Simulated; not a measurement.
# Timings for B9As8H24: PBE and PBE0

B9As8H24 has 41 atoms, and is taken here with a charge of −1 and with spin multiplicity 3, which need not be its ground state. A run at the PBE0-D4/def2-SVP level (502 basis functions) finished in 29 s, on one NVIDIA H100 GPU and 2 threads of an AMD EPYC 7R13 (Zen 3). Every run below took under a minute.

Neighbour distances: B–As 2.05 to 2.09 Å, As–H 1.51 to 1.52 Å, B–H 1.21 to 1.22 Å. Single points, computed with an electronic-structure code. Settings: def2-SVP (502 functions); unrestricted; no search from other starts; density fitting. Hardware for each run: one NVIDIA H100 GPU and 2 threads of an AMD EPYC 7R13 (Zen 3).
- PBE-D4 (started from an earlier run): 19 s; energy −18119.83353 hartree
- PBE0-D4: 29 s; energy −18120.43863 hartree

No cost ratio is given, since the runs differ in settings. The highest filled level lies above zero in at least one run, where the extra charge is then held only by the finite basis.

The PBE0-D4 run was launched with `dft run in.yaml --threads 2 --pin off --events-out ev --progress --plain --max-ram 22528MiB --backend cuda --devices 0, --max-vram 18GiB`.

Times are wall-clock times, each measured once on a shared host, where other jobs can slow it. Other jobs may have used the GPU too. The times of the program are those of a development build of December 2026. The results hold for the settings shown, and need not be converged.
